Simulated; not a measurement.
# Timings for C3H9AlS: HF and r²SCAN

C3H9AlS has 14 atoms, and is taken here as neutral and with spin multiplicity 1. A run at the r²SCAN-D4/def2-SVP level (123 basis functions) needed 2.5 s, on 2 threads of an Intel Xeon Platinum 8259CL (Cascade Lake).

Neighbour distances include: Al–S 2.45 Å, C–S 1.90 Å, Al–C 1.99 to 2.02 Å, C–C 1.52 Å. Single points, computed with an electronic-structure code. Hardware for each run: 2 threads of an Intel Xeon Platinum 8259CL (Cascade Lake).

| Method | Basis | Energy (hartree) | HOMO–LUMO gap (eV) | Wall time | Notes |
| --- | --- | --- | --- | --- | --- |
| r²SCAN-D4 | def2-SVP (123 functions) | −759.93720 | 5.50 | 2.5 s | no search from other starts |
| HF | STO-3G (42 functions) | −749.65873 | – | 0.42 s |  |

No cost ratio is given, since the runs differ in settings.

The r²SCAN-D4/def2-SVP run was launched with `dft run input.yaml --threads 2 --pin off --max-ram 5220MiB --events-out events.jsonl --progress --plain --runs-dir runs`.

Each time is the wall time of a single run on a host shared with other jobs, which makes it rough. The times of the program are those of a development build of December 2026. Unless noted, its times include a search for a lower state from other starts. The results hold for the settings shown, and need not be converged.
